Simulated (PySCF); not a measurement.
# Timings for C10H6: ωB97X and PBE0

C10H6 (SMILES C#Cc1ccc(C#C)cc1) has 16 atoms, and is taken here as neutral and with spin multiplicity 1. An NMR calculation at the PBE0/pcSseg-1 level (200 basis functions) took 74 s in PySCF, on 1 thread of an Intel Xeon at 2.5 GHz. Every run below took under five minutes.

Neighbour distances: C–C 1.21 to 1.43 Å, C–H 1.07 to 1.09 Å. Single point, run with PySCF 2.14.0 (with in-house routines). Settings: ma-def2-SVP (210 functions); density fitting; continuum solvent, water. ωB97X-D3(BJ) took 16 s on 1 thread of an Arm Neoverse V2. Result: energy −384.45328 hartree, HOMO–LUMO gap 9.02 eV.

Another geometry was used too. Neighbour distances: C–C 1.18 to 1.42 Å, C–H 1.05 to 1.13 Å. The geometry need not be a minimum. NMR calculation, computed with PySCF 2.14.0 (with in-house routines). Settings: pcSseg-1 (200 functions); density fitting. PBE0 took 74 s on 1 thread of an Intel Xeon at 2.5 GHz. Result: mean C shielding 69.1 ppm, mean H shielding 25.40 ppm, HOMO–LUMO gap 5.18 eV.

Each time is the wall time of a single run on a shared host, where other jobs can slow it. Results belong to these settings; their convergence is not shown here.
